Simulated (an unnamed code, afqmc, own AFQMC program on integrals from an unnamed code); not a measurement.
# RuGe: results and run times by method

RuGe has 2 atoms, and is taken here as neutral and with spin multiplicity 5, which need not be its ground state. A run at the CCSD(T)/def2-QZVPP level (177 basis functions) needed 80 s in the unnamed code, on one NVIDIA H100 GPU and 2 threads of an AMD EPYC 7R13 (Zen 3).

Neighbour distances: Ru–Ge 2.19 Å. Single points, computed with the unnamed code. Settings: core potential.

| Method | Basis | Energy (hartree) | Correlation energy (hartree) | Wall time | Hardware | Notes |
| --- | --- | --- | --- | --- | --- | --- |
| PBE | def2-SVP (63 functions) | −2171.24153 | – | 22 s | 1 thread, Intel Xeon Platinum 8259CL (Cascade Lake) | unrestricted |
| r²SCAN | def2-SVP (63 functions) | −2171.56336 | – | 47 s | 1 thread, Intel Xeon Platinum 8259CL (Cascade Lake) | unrestricted |
| HF | def2-SVP (63 functions) | −2169.14880 | – | 27 s | 1 thread, Intel Xeon Platinum 8259CL (Cascade Lake) | unrestricted |
| B3LYP | def2-SVP (63 functions) | −2171.60047 | – | 11 s | 1 thread, Intel Xeon Platinum 8259CL (Cascade Lake) | unrestricted |
| PBE0 | def2-SVP (63 functions) | −2171.24952 | – | 8.5 s | 1 thread, Intel Xeon Platinum 8259CL (Cascade Lake) | unrestricted |
| ωB97M-V | def2-SVP (63 functions) | −2171.30699 | – | 38 s | 1 thread, Intel Xeon Platinum 8259CL (Cascade Lake) | unrestricted |
| B2PLYP | def2-SVP (63 functions) | −2170.89632 | – | 27 s | 1 thread, Intel Xeon Platinum 8259CL (Cascade Lake) | 18 frozen orbitals; unrestricted |
| MP2 | def2-SVP (63 functions) | −2186.50892 | −0.24209 | 31 s | 1 thread, Intel Xeon Platinum 8259CL (Cascade Lake) | 18 frozen orbitals; restricted open-shell; scalar-relativistic; also forces |
| RPA@PBE | def2-SVP (63 functions) | −2169.51043 | −0.41592 | 24 s | 1 thread, Intel Xeon Platinum 8259CL (Cascade Lake) | 18 frozen orbitals; unrestricted |
| CCSD(T) | def2-SVP (63 functions) | −2169.41215 | −0.28182 | 2.2 min | 1 thread, Intel Xeon Platinum 8259CL (Cascade Lake) | 18 frozen orbitals; restricted open-shell |
| CCSD(T) | def2-QZVPP (177 functions) | −2169.84641 | −0.38274 | 80 s | 1 × NVIDIA H100 + 2 threads, AMD EPYC 7R13 (Zen 3) | 18 frozen orbitals; restricted open-shell |

No ratio to PBE/def2-SVP is drawn for the higher levels, because of different hardware or settings or searches for a lower state. ⟨S²⟩ of the unrestricted determinant reaches 6.58, against 6.00 for a pure spin state. The T1 diagnostic reaches 0.097, so coupled cluster is less dependable here than usual.

Another geometry was used too. Neighbour distances: Ru–Ge 2.27 Å. Single point, computed with afqmc (an in-house AFQMC program). Settings: def2-SVP (63 functions); unrestricted; 12 correlated electrons; integrals made beforehand. AFQMC/HF (phaseless, with the HF trial state; statistical error 0.97 millihartree) result: energy −2169.40993 hartree.

The geometry is the same as just above. Single points, run with the unnamed code. Settings: def2-TZVPP (104 functions); unrestricted; core potential. Hardware for each run: one NVIDIA H100 GPU and 2 threads of an AMD EPYC 7R13 (Zen 3).

| Method | Energy (hartree) | Correlation energy (hartree) | Wall time | Notes |
| --- | --- | --- | --- | --- |
| PBE | −2171.53260 | – | 4.5 s |  |
| RPA@PBE | −2169.92232 | −0.54045 | 4.6 s | 18 frozen orbitals |

No ratio is drawn from the two times, because of searches for a lower state.

The CCSD(T)/def2-QZVPP run was launched with `dft run in.yaml --threads 2 --pin off --events-out ev --progress --plain --max-ram 16896MiB --backend cuda --devices 0, --max-vram 18GiB`.

Each time is the wall time of a single run on a shared host, where other jobs can slow it. Other jobs may have used the GPU too. The times of the unnamed code are those of a development build of December 2026. Unless noted, its times include a search for a lower state from other starts. The results hold for the settings shown, and need not be converged.
